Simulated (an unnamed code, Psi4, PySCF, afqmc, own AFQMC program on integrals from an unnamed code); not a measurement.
# Timings for BH2: PBE, CCSDT(Q) and more

BH2 has 3 atoms, and is taken here with a charge of −1 and with spin multiplicity 1. A run at the CCSDT(Q)/aug-cc-pVTZ level (92 basis functions) needed 12 s in the unnamed code, on one NVIDIA H100 GPU and 2 threads of an AMD EPYC 7R13 (Zen 3).

Neighbour distances: B–H 1.21 Å. Single points, computed with the unnamed code.

| Method | Basis | Energy (hartree) | Correlation energy (hartree) | Wall time | Hardware | Notes |
| --- | --- | --- | --- | --- | --- | --- |
| PBE | aug-cc-pVTZ (92 functions) | −25.89585 | – | 8.0 s | 1 thread, AMD EPYC 7R13 (Zen 3) | unrestricted |
| r²SCAN | aug-cc-pVTZ (92 functions) | −25.92808 | – | 15 s | 1 thread, AMD EPYC 7R13 (Zen 3) | unrestricted |
| HF | aug-cc-pVTZ (92 functions) | −25.73082 | – | 2.5 s | 1 thread, AMD EPYC 7R13 (Zen 3) | unrestricted |
| B3LYP | aug-cc-pVTZ (92 functions) | −25.95579 | – | 9.0 s | 1 thread, AMD EPYC 7R13 (Zen 3) | unrestricted |
| PBE0 | aug-cc-pVTZ (92 functions) | −25.90174 | – | 6.5 s | 1 thread, AMD EPYC 7R13 (Zen 3) | unrestricted |
| ωB97M-V | aug-cc-pVTZ (92 functions) | −25.91325 | – | 9.5 s | 1 thread, AMD EPYC 7R13 (Zen 3) | unrestricted |
| B2PLYP | aug-cc-pVTZ (92 functions) | −25.90998 | – | 5.0 s | 1 thread, AMD EPYC 7R13 (Zen 3) | 1 frozen orbital; unrestricted |
| MP2 | cc-pVTZ-DK (58 functions) | −25.82122 | −0.11721 | 0.12 s | 1 thread, Intel Xeon at 2.6 GHz | 1 frozen orbital; density fitting |
| RPA@PBE | aug-cc-pVTZ (92 functions) | −25.96212 | −0.24056 | 9.5 s | 1 thread, AMD EPYC 7R13 (Zen 3) | 1 frozen orbital; unrestricted |
| FIC-NEVPT4(SD)(2,2) | def2-SVP (24 functions) | −25.77681 | – | 0.27 s | 1 thread, Intel Xeon at 2.6 GHz | frozen core |
| CCSD(T) | aug-cc-pVTZ (92 functions) | −25.86393 | −0.15070 | 6.5 s | 1 thread, AMD EPYC 7R13 (Zen 3) | 1 frozen orbital; also forces |
| CCSD(T) | def2-QZVPPD (129 functions) | −25.86543 | −0.15338 | 3.9 s | 1 × NVIDIA H100 + 1 thread, AMD EPYC 7R13 (Zen 3) | 1 frozen orbital |
| CCSDT(Q) | aug-cc-pVTZ (92 functions) | −25.86530 | −0.15207 | 12 s | 1 × NVIDIA H100 + 2 threads, AMD EPYC 7R13 (Zen 3) | 1 frozen orbital |
| CCSDTQ | aug-cc-pVDZ (41 functions) | −25.84200 | −0.13547 | 8.5 s | 1 × NVIDIA H100 + 2 threads, AMD EPYC 7R13 (Zen 3) | 1 frozen orbital |
| full CI | aug-cc-pVDZ (41 functions) | −25.84200 | – | 16 s | 1 × NVIDIA H100 + 2 threads, AMD EPYC 7R13 (Zen 3) | 1 frozen orbital |

No ratio to PBE/aug-cc-pVTZ is drawn for the higher levels, because of different hardware or settings or searches for a lower state. The highest filled level lies above zero in at least one run, where the extra charge is then held only by the finite basis. ⟨S²⟩ of the unrestricted determinant reaches 0.90, against 0.00 for a pure spin state. CCSDT(Q)/aug-cc-pVTZ lies 1.37 millihartree below CCSD(T)/aug-cc-pVTZ.

The geometry is the same as above. Single point, computed with afqmc (an in-house AFQMC program). Settings: aug-cc-pVTZ (92 functions); 6 correlated electrons; integrals made beforehand. AFQMC/CISD (phaseless, with the CISD trial state; statistical error 0.13 millihartree) result: energy −25.86497 hartree.

Another geometry was used too. Neighbour distances: B–H 1.19 Å. Single points, run with Psi4 1.11. Settings: def2-TZVPPD (71 functions). Each one ran with 1 thread of an Intel Xeon at 2.5 GHz (Skylake/Cascade Lake).

| Method | Energy (hartree) | Correlation energy (hartree) | HOMO–LUMO gap (eV) | Notes |
| --- | --- | --- | --- | --- |
| PBE | −25.87582 | – | 0.33 | also forces |
| r²SCAN | −25.90229 | – | 0.80 | also forces |
| HF | −25.70716 | – | 5.15 | also forces |
| HSE06 | −25.88630 | – | 1.35 |  |
| B2PLYP | −25.89592 | – | – | 1 frozen orbital; density fitting for correlation |
| MP2 | −25.82699 | −0.11983 | – | 1 frozen orbital |
| MP3 | −25.84587 | −0.13871 | – | 1 frozen orbital |
| CCSD(T) | −25.85524 | −0.14808 | – | 1 frozen orbital |

The highest filled level lies above zero in at least one run, where the extra charge is then held only by the finite basis. MP2 gives 81 % of the correlation energy of CCSD(T).

The geometry is the same as just above. Single points, computed with PySCF 2.14.0. Settings: def2-TZVPPD (71 functions). Each one ran with 1 thread of an Arm Neoverse V1.

| Method | Energy (hartree) | Correlation energy (hartree) | HOMO–LUMO gap (eV) | Notes |
| --- | --- | --- | --- | --- |
| PBE | −25.87582 | – | 0.33 |  |
| r²SCAN | −25.90229 | – | 0.80 |  |
| B3LYP | −25.94056 | – | 1.79 |  |
| CCSD(T) | −25.85524 | −0.14808 | – | 1 frozen orbital |

The highest filled level lies above zero in at least one run, where the extra charge is then held only by the finite basis.

The CCSDT(Q)/aug-cc-pVTZ run was launched with `dft run in.yaml --threads 2 --pin off --events-out ev --progress --plain --max-ram 23808MiB --backend cuda --devices 0, --max-vram 18GiB`.

Each time is the wall time of a single run on a shared host, where other jobs can slow it. Other jobs may have used the GPU too. The unnamed code was a development build of December 2026, and later builds may differ in speed. Unless noted, its times include a search for a lower state from other starts. The results hold for the settings shown, and need not be converged.
